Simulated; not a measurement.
# How long does r²SCAN take for CH5BrCaSi?

CH5BrCaSi has 9 atoms, and is taken here as neutral and with spin multiplicity 1. A run at the r²SCAN-D4/def2-SVP level (113 basis functions) needed 3.3 s, on 2 threads of an Arm Neoverse V1. Every run below took under ten seconds.

Neighbour distances: Ca–Br 2.70 Å, Ca–Si 2.72 Å, Si–C 1.94 Å, C–H 1.09 to 1.10 Å. No bond of normal length joins CH3BrCaSi, H and H, which come within 0.79 Å. Single points, computed with an electronic-structure code. Each one ran with 2 threads of an Arm Neoverse V1.
- r²SCAN-D4 (def2-SVP, 113 functions; no search from other starts): 3.3 s; energy −3581.69943 hartree
- HF (STO-3G, 50 functions): 0.34 s; energy −3540.47944 hartree

No ratio is drawn from the two times, since the runs differ in settings.

The r²SCAN-D4/def2-SVP run was launched with `dft run input.yaml --threads 2 --pin off --max-ram 4350MiB --events-out events.jsonl --progress --plain --runs-dir runs`.

Times are wall-clock times, each measured once on a host shared with other jobs, which makes it rough. The program was a development build of December 2026, and later builds may differ in speed. Unless noted, its times include a search for a lower state from other starts. Results belong to these settings; their convergence is not shown here.
